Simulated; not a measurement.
# Y5Sc3O12: results and run times by method

The system is a periodic cell of composition Y5Sc3O12. A run at the HSE06 level (80 atoms, 1×1×1 shifted k mesh) finished in 40 s, on one NVIDIA H100 GPU and 4 threads of an AMD EPYC 7R13 (Zen 3). Every run below took under a minute.

Cell: 80 atoms, space group P1, edges of 10.265 Å, angles of 90°, 13.52 Å³ per atom. Single point with forces, populations, fields on a grid and analysis of states, computed with an electronic-structure code. Settings: plane waves to 420 eV with PAW; a 1×1×1 shifted k mesh; no spin polarisation; symmetry off. HSE06 took 40 s on one NVIDIA H100 GPU and 4 threads of an AMD EPYC 7R13 (Zen 3). Result: gap 6.08 eV, largest force 0.057 eV/Å.

Starting cell: 80 atoms, space group P1, edges of 10.257 Å, angles of 90°, 13.49 Å³ per atom. Relaxation of the atoms and part of the cell, computed with an electronic-structure code. Further output: populations. Settings: plane waves to 420 eV with PAW; a 1×1×1 shifted k mesh; no spin polarisation; symmetry off. PBEsol took 12 s on one NVIDIA H100 GPU and 4 threads of an AMD EPYC 7R13 (Zen 3). Result: relaxed volume 13.52 Å³/atom, gap 4.35 eV.

The HSE06 run was launched with `dft run in.yaml --threads 4 --pin off --max-ram 42750MiB --runs-dir r --events-out ev --progress --plain --backend cuda --devices 0, --max-vram 37GiB`.

Times are wall-clock times, each measured once on a shared host, where other jobs can slow it. Other jobs may have used the GPU too. The times of the program are those of a development build of December 2026. Gaps are read on the k mesh, which can miss the band edges. Results belong to these settings; their convergence is not shown here.
